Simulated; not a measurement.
# How long does CCSD(T) take for CH4AlNSn?

CH4AlNSn (SMILES [CH2]1[AlH-]2[NH+]=[Sn]12) has 8 atoms, and is taken here as neutral and with spin multiplicity 1. A run at the CCSD(T)/def2-SVP level (92 basis functions) took 27 s, on 1 thread of an AMD EPYC (Zen 3). Every run below took under a minute.

Neighbour distances include: Al–Sn 2.92 Å, Sn–N 2.08 Å, Sn–C 2.24 Å, Al–N 1.80 Å. Single points, computed with an electronic-structure code. Settings: core potential. Each one ran with 1 thread of an AMD EPYC (Zen 3).

| Method | Basis | Energy (hartree) | Correlation energy (hartree) | HOMO–LUMO gap (eV) | Dipole (D) | Wall time | Notes |
| --- | --- | --- | --- | --- | --- | --- | --- |
| PBE0 | def2-TZVPD (209 functions) | −551.85362 | – | 3.89 | 0.79 | 32 s | also forces |
| MP2 | def2-TZVPP (210 functions) | −550.76261 | −0.77308 | – | – | 23 s | 11 frozen orbitals |
| CCSD(T) | def2-SVP (92 functions) | −550.30446 | −0.52101 | – | – | 27 s | 11 frozen orbitals |

No ratio to PBE0/def2-TZVPD is drawn for MP2/def2-TZVPP or CCSD(T)/def2-SVP, since the runs differ in settings.

Another geometry was used too. Neighbour distances include: Al–Sn 2.95 Å, Sn–N 2.09 Å, Sn–C 2.30 Å, Al–N 1.82 Å. Single point, computed with an electronic-structure code. Settings: def2-SVP (92 functions); no search from other starts; core potential. r²SCAN-D4 took 6.9 s on 1 thread of an AMD EPYC (Zen 3). Result: energy −551.86849 hartree.

The CCSD(T)/def2-SVP run was launched with `dft run input.yaml --threads 1 --pin off --max-ram 2610MiB --events-out events.jsonl --progress --plain --runs-dir runs`.

Times are wall-clock times, each measured once on a host shared with other jobs, which makes it rough. The program was a development build of December 2026, and later builds may differ in speed. Unless noted, its times include a search for a lower state from other starts. Results belong to these settings; their convergence is not shown here.
